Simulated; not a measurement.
# What PBE and r²SCAN cost for LiAlF4

The system is a crystal of composition LiAlF4. A run at the r²SCAN level (12 atoms, 4×4×4 k mesh) finished in 48 s, on 4 threads of an Arm Neoverse V1. Every run below took under a minute.

Cell: 12 atoms, space group P4_2/mmc, edges of 5.502, 5.502 and 9.382 Å, angles of 90°, 23.67 Å³ per atom. Single points with forces and stress, run with an electronic-structure code. Settings: no spin polarisation. Each one ran with 4 threads of an Arm Neoverse V1.
- LDA (plane waves to 420 eV with PAW; 4×4×4 mesh; also bands on a path, DOS, populations and fields on a grid): 24 s; gap 6.71 eV, pressure −2.6 GPa, largest force 0.374 eV/Å
- PBE (plane waves to 420 eV with PAW; 4×4×2 mesh): 2.2 s; gap 6.66 eV, pressure 0.0 GPa, largest force 0.000 eV/Å
- r²SCAN (plane waves to 500 eV with PAW; 4×4×4 mesh; also bands on a path, DOS, populations and fields on a grid): 48 s; gap 7.62 eV, pressure −1.5 GPa, largest force 0.351 eV/Å

No ratio to PBE is drawn for r²SCAN, since the runs differ in settings.

The r²SCAN run was launched with `dft run input.yaml --threads 4 --pin off --max-ram 8192MiB --backend cpu --events-out ev --progress --plain --runs-dir out`.

Each time is the wall time of a single run on a host shared with other jobs, which makes it rough. The times of the program are those of a development build of December 2026. Gaps are read on the k mesh, which can miss the band edges. Results belong to these settings; their convergence is not shown here.
